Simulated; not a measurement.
C5H5BrS at 3 levels of theory: results, times and hardware

C5H5BrS (SMILES SC1=CC(Br)=CC1) has 12 atoms, and is taken here as neutral and with spin multiplicity 1. A run at the CCSD(T)/def2-SVP level (145 basis functions) needed 49 s, on 2 threads of an Intel Xeon at 2.7 GHz.

Neighbour distances include: C–Br 1.87 Å, C–S 1.75 Å, C–C 1.35 to 1.50 Å, S–H 1.35 Å. Single points, computed with an electronic-structure code. Each run used 2 threads of an Intel Xeon at 2.7 GHz.

Method   Basis                       Energy (hartree)  Correlation energy (hartree)  Wall time  Notes
MP2      def2-TZVPP (315 functions)  −3163.48513       −1.24988                      21 s       19 frozen orbitals
CCSD(T)  def2-SVP (145 functions)    −3162.67710       −1.10795                      49 s       19 frozen orbitals

No cost ratio is given, since the runs differ in settings.

Another geometry was used too. Neighbour distances include: C–Br 1.89 Å, C–S 1.75 Å, C–C 1.34 to 1.50 Å, S–H 1.33 Å. Single point, computed with an electronic-structure code. Settings: def2-SVP (145 functions); no search from other starts. r²SCAN-D4 took 3.0 s on 2 threads of an Intel Xeon at 2.7 GHz. Result: energy −3165.12766 hartree, HOMO–LUMO gap 3.49 eV.

The CCSD(T)/def2-SVP run was launched with:
    dft run input.yaml --threads 2 --pin off --max-ram 5220MiB --events-out events.jsonl --progress --plain --runs-dir runs

Times are wall-clock times, each measured once on a shared host, where other jobs can slow it. The program was a development build of December 2026, and later builds may differ in speed. Unless noted, its times include a search for a lower state from other starts. Results belong to these settings; their convergence is not shown here.
